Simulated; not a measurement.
N2HO at 2 levels of theory: results, times and hardware

N2HO (SMILES [N-]=[O+][NH-]) has 4 atoms, and is taken here with a charge of −1 and with spin multiplicity 1. A run at the r²SCAN-D4/def2-SVPD level (71 basis functions) needed 0.79 s, on 2 threads of an Arm Neoverse V1.

Neighbour distances: N–O 1.26 to 1.38 Å, N–H 1.04 Å. Single points, run with an electronic-structure code. Each run used 2 threads of an Arm Neoverse V1.

Method     Basis                     Energy (hartree)  Wall time  Notes
r²SCAN-D4  def2-SVPD (71 functions)  −184.91494        0.79 s     no search from other starts
HF         STO-3G (16 functions)     −181.54622        0.06 s

No ratio is drawn from the two times, since the runs differ in settings.

The r²SCAN-D4/def2-SVPD run was launched with:
    dft run input.yaml --threads 2 --pin off --max-ram 4350MiB --events-out events.jsonl --progress --plain --runs-dir runs

Each time is the wall time of a single run on a shared host, where other jobs can slow it. The times of the program are those of a development build of December 2026. Unless noted, its times include a search for a lower state from other starts. The results hold for the settings shown, and need not be converged.
